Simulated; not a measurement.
# The cost of calculations on C3H8FPSi

C3H8FPSi (SMILES C=CC[SiH](F)P) has 14 atoms, and is taken here as neutral and with spin multiplicity 1. A run at the CCSD(T)/def2-SVP level (132 basis functions) finished in 14 s, on 4 threads of an Arm Neoverse V1. Every run below took under a minute.

Neighbour distances include: Si–P 2.27 Å, Si–F 1.64 Å, Si–C 1.89 Å, C–C 1.34 to 1.50 Å. Single points, run with an electronic-structure code. Each run used 4 threads of an Arm Neoverse V1.

| Method | Basis | Energy (hartree) | Correlation energy (hartree) | Wall time | Notes |
| --- | --- | --- | --- | --- | --- |
| MP2 | def2-TZVPP (320 functions) | −848.56313 | −1.02594 | 7.2 s | 14 frozen orbitals |
| CCSD(T) | def2-SVP (132 functions) | −847.96073 | −0.90787 | 14 s | 14 frozen orbitals |

No cost ratio is given, since the runs differ in settings.

Another geometry was used too. Neighbour distances include: Si–P 2.23 Å, Si–F 1.62 Å, Si–C 1.91 Å, C–C 1.32 to 1.49 Å. Single point, run with an electronic-structure code. Settings: def2-SVP (132 functions); no search from other starts. r²SCAN-D4 took 1.9 s on 4 threads of an Arm Neoverse V1. Result: energy −849.32838 hartree.

The CCSD(T)/def2-SVP run was launched with `dft run input.yaml --threads 4 --pin off --max-ram 7830MiB --events-out events.jsonl --progress --plain --runs-dir runs`.

Each time is the wall time of a single run on a host shared with other jobs, which makes it rough. The program was a development build of December 2026, and later builds may differ in speed. Unless noted, its times include a search for a lower state from other starts. The results hold for the settings shown, and need not be converged.
